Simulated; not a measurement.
# How long does CCSD(T) take for MgAs?

MgAs has 2 atoms, and is taken here with a charge of +1 and with spin multiplicity 5, which need not be its ground state. A run at the CCSD(T)/def2-QZVPP level (152 basis functions) took 19 s, on 1 thread of an Arm Neoverse V2. Every run below took under a minute.

Neighbour distances: Mg–As 2.55 Å. Single points, computed with an electronic-structure code. Settings: def2-QZVPP (152 functions). Hardware for each run: 1 thread of an Arm Neoverse V2.

| Method | Energy (hartree) | Correlation energy (hartree) | Wall time | Notes |
| --- | --- | --- | --- | --- |
| BLYP | −2435.70611 | – | 3.7 s | unrestricted |
| PBE | −2435.18870 | – | 3.4 s | unrestricted |
| B97M-V | −2435.18414 | – | 11 s | unrestricted |
| r²SCAN | −2435.61447 | – | 7.0 s | unrestricted |
| HF | −2433.59828 | – | 3.1 s | unrestricted |
| B3LYP | −2435.70583 | – | 5.5 s | unrestricted |
| PBE0 | −2435.27385 | – | 4.5 s | unrestricted |
| ωB97M-V | −2435.51074 | – | 16 s | unrestricted |
| B2PLYP | −2435.12514 | – | 7.5 s | 19 frozen orbitals; unrestricted |
| CCSD(T) | −2433.69535 | −0.09844 | 19 s | 19 frozen orbitals; restricted open-shell |

No ratio to PBE is drawn for the higher levels, because of different settings or searches for a lower state.

The CCSD(T) run was launched with `dft run in.yaml --threads 1 --pin off --events-out ev --progress --plain --max-ram 2393MiB`.

Each time is the wall time of a single run on a shared host, where other jobs can slow it. The times of the program are those of a development build of December 2026. Unless noted, its times include a search for a lower state from other starts. The results hold for the settings shown, and need not be converged.
